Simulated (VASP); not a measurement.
Ga3BiO4 at 3 levels of theory: results, times and hardware

The system is a crystal of composition Ga3BiO4. A run at the r²SCAN level (8 atoms, 10×10×10 k mesh) needed 9.3 min in VASP, with 8 MPI ranks on an Intel Xeon 6975P-C (Granite Rapids).

Cell: 8 atoms, space group I-42m, edges of 7.093 Å, angles of 144.3°, 144.3° and 51.3°, 15.08 Å³ per atom. Single points with forces and stress, run with VASP 6.6.1. Settings: plane waves to 520 eV with PAW (Bi_d, Ga_d, O); a 10×10×10 k mesh; no spin polarisation.

Method  Gap (eV)  Pressure (GPa)  Largest force (eV/Å)  Wall time  Hardware                                                Notes
PBE     none      0.1             0.008                 15 min     4 MPI ranks, Intel Xeon Platinum 8259CL (Cascade Lake)  also bands on a path
PBEsol  none      −4.7            0.165                 6.3 min    4 MPI ranks, Intel Xeon Platinum 8259CL (Cascade Lake)
r²SCAN  none      −4.2            0.350                 9.3 min    8 MPI ranks, Intel Xeon 6975P-C (Granite Rapids)

No ratio to PBE is drawn for r²SCAN, since the runs differ in hardware and settings.

The r²SCAN run was launched with:
    mpirun -np 8 vasp_std > vasp.out

Times are wall-clock times, each measured once on a host shared with other jobs, which makes it rough. Results belong to these settings; their convergence is not shown here.
